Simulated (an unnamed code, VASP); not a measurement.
# MnO2: results and run times by method

The system is a crystal of composition MnO2. A relaxation of cell and atoms at the r²SCAN+U level (6 atoms, 6×6×6 k mesh) took 5.0 min in the unnamed code, on 1 thread of an AMD EPYC 7R43 (Zen 3).

Starting cell: 6 atoms, space group I4_1/amd, edges of 3.622, 3.622 and 5.272 Å, angles of 110.1°, 110.1° and 90°, 10.07 Å³ per atom. Relaxation of cell and atoms, computed with the unnamed code. Further output: populations. Settings: plane waves to 500 eV with PAW; a 6×6×6 k mesh; spin-polarised. r²SCAN+U (U = 3.9 eV on Mn) took 5.0 min on 1 thread of an AMD EPYC 7R43 (Zen 3). Result: relaxed volume 10.49 Å³/atom, no gap, net moment 6.00 μB.

Another cell: 6 atoms, space group I4_1/amd, edges of 6.046 Å, angles of 149.1°, 149.1° and 44.3°, 9.69 Å³ per atom. Single point with forces, stress and populations, computed with VASP 6.6.1. Settings: plane waves to 520 eV with PAW (Mn_pv, O); an 8×8×8 k mesh; spin-polarised; PBE. Result: no gap, pressure 19.3 GPa, largest force 0.102 eV/Å, net moment 9.09 μB.

The r²SCAN+U run was launched with `dft run input.yaml --threads 1 --pin off --max-ram 2560MiB --backend cpu --events-out ev --progress --plain --runs-dir out`.

Each time is the wall time of a single run on a host shared with other jobs, which makes it rough. The unnamed code was a development build of December 2026, and later builds may differ in speed. With spin, its times can include a search for a lower state. Some runs may not have reached the lowest state. Results belong to these settings; their convergence is not shown here.
